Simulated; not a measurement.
# How long does CCSD(T) take for Se4?

Se4 has 4 atoms, and is taken here with a charge of +2 and with spin multiplicity 1. A run at the CCSD(T)/def2-SVP level (128 basis functions) finished in 41 s, on 2 threads of an Intel Xeon Platinum 8259CL (Cascade Lake), building on an earlier run. Every run below took under a minute.

Neighbour distances: Se–Se 2.33 Å. Single points, computed with an electronic-structure code. Settings: no search from other starts; started from an earlier run. Each run used 2 threads of an Intel Xeon Platinum 8259CL (Cascade Lake).

| Method | Basis | Energy (hartree) | Correlation energy (hartree) | HOMO–LUMO gap (eV) | Wall time | Notes |
| --- | --- | --- | --- | --- | --- | --- |
| PBE-D4 | def2-TZVP (192 functions) | −9604.09805 | – | 2.22 | 4.9 s |  |
| revPBE-D4 | def2-TZVP (192 functions) | −9604.74779 | – | 2.22 | 3.5 s |  |
| r²SCAN-D4 | def2-TZVP (192 functions) | −9605.45926 | – | 2.37 | 13 s | also forces |
| HF | def2-TZVP (192 functions) | −9598.63758 | – | 7.82 | 11 s |  |
| CAM-B3LYP-D4 | def2-TZVP (192 functions) | −9605.96935 | – | 5.55 | 17 s |  |
| PBE0-D4 | def2-TZVP (192 functions) | −9604.36855 | – | 3.62 | 13 s |  |
| ωB97X-V | def2-TZVP (192 functions) | −9604.57831 | – | 7.25 | 22 s |  |
| B2PLYP | def2-TZVP (192 functions) | −9603.99199 | – | – | 13 s | 36 frozen orbitals |
| MP2 | def2-TZVP (192 functions) | −9599.72184 | −1.08426 | – | 19 s | 36 frozen orbitals |
| RPA@PBE | def2-TZVP (192 functions) | −9600.11580 | −1.55386 | – | 12 s | 36 frozen orbitals |
| CCSD(T) | def2-SVP (128 functions) | −9598.40117 | −0.98067 | – | 41 s | 36 frozen orbitals |

No ratio to PBE-D4/def2-TZVP is drawn for the higher levels, because of different settings or a start from an earlier run.

The CCSD(T)/def2-SVP run was launched with `dft run in.yaml --threads 2 --pin off --events-out ev --progress --plain --max-ram 4352MiB`.

Times are wall-clock times, each measured once on a shared host, where other jobs can slow it. The times of the program are those of a development build of December 2026. The results hold for the settings shown, and need not be converged.
